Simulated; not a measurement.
# The cost of calculations on GaH2O

GaH2O has 4 atoms, and is taken here with a charge of +1 and with spin multiplicity 3, which need not be its ground state. A run at the CCSDTQ/cc-pVDZ level (51 basis functions) took 63 s, on one NVIDIA H100 GPU and 2 threads of an AMD EPYC 7R13 (Zen 3). Every run below took under five minutes.

Neighbour distances: Ga–O 1.79 Å, Ga–H 1.56 Å. Single points, computed with an electronic-structure code.

| Method | Basis | Energy (hartree) | Correlation energy (hartree) | Wall time | Hardware | Notes |
| --- | --- | --- | --- | --- | --- | --- |
| PBE | cc-pVTZ (101 functions) | −2000.49753 | – | 8.5 s | 1 × NVIDIA H100 + 2 threads, AMD EPYC 7R13 (Zen 3) | unrestricted |
| r²SCAN | cc-pVTZ (101 functions) | −2000.82586 | – | 9.0 s | 1 × NVIDIA H100 + 2 threads, AMD EPYC 7R13 (Zen 3) | unrestricted; also forces |
| HF | cc-pVTZ (101 functions) | −1998.94404 | – | 7.0 s | 1 thread, AMD EPYC 7R13 (Zen 3) | unrestricted |
| B3LYP | cc-pVTZ (101 functions) | −2000.92133 | – | 6.0 s | 1 × NVIDIA H100 + 2 threads, AMD EPYC 7R13 (Zen 3) | unrestricted |
| BHLYP | cc-pVTZ (101 functions) | −2000.80995 | – | 4.6 s | 1 × NVIDIA H100 + 2 threads, AMD EPYC 7R13 (Zen 3) | unrestricted |
| ωB97M-V | cc-pVTZ (101 functions) | −2000.73007 | – | 12 s | 1 × NVIDIA H100 + 2 threads, AMD EPYC 7R13 (Zen 3) | unrestricted; also forces |
| B2PLYP | cc-pVTZ (101 functions) | −2000.39747 | – | 7.0 s | 1 × NVIDIA H100 + 2 threads, AMD EPYC 7R13 (Zen 3) | 15 frozen orbitals; unrestricted |
| RPA@PBE | cc-pVTZ (101 functions) | −1999.35052 | −0.48129 | 8.5 s | 1 × NVIDIA H100 + 2 threads, AMD EPYC 7R13 (Zen 3) | 15 frozen orbitals; unrestricted |
| CCSD(T) | cc-pVTZ (101 functions) | −1999.19791 | −0.25385 | 15 s | 1 × NVIDIA H100 + 2 threads, AMD EPYC 7R13 (Zen 3) | 15 frozen orbitals; unrestricted; also forces |
| CCSDT(Q) | cc-pVTZ (101 functions) | −1999.20033 | −0.25627 | 26 s | 1 × NVIDIA H100 + 2 threads, AMD EPYC 7R13 (Zen 3) | 15 frozen orbitals; unrestricted |
| CCSDTQ | cc-pVDZ (51 functions) | −1999.04888 | −0.21023 | 63 s | 1 × NVIDIA H100 + 2 threads, AMD EPYC 7R13 (Zen 3) | 15 frozen orbitals; restricted open-shell |

No ratio to PBE/cc-pVTZ is drawn for the higher levels, because of different settings or searches for a lower state. CCSDT(Q)/cc-pVTZ lies 2.42 millihartree below CCSD(T)/cc-pVTZ. The T1 diagnostic reaches 0.078, so coupled cluster is less dependable here than usual.

The CCSDTQ/cc-pVDZ run was launched with `dft run in.yaml --threads 2 --pin off --events-out ev --progress --plain --max-ram 24576MiB --backend cuda --devices 0, --max-vram 18GiB`.

Each time is the wall time of a single run on a host shared with other jobs, which makes it rough. Other jobs may have used the GPU too. The program was a development build of December 2026, and later builds may differ in speed. Unless noted, its times include a search for a lower state from other starts. Results belong to these settings; their convergence is not shown here.
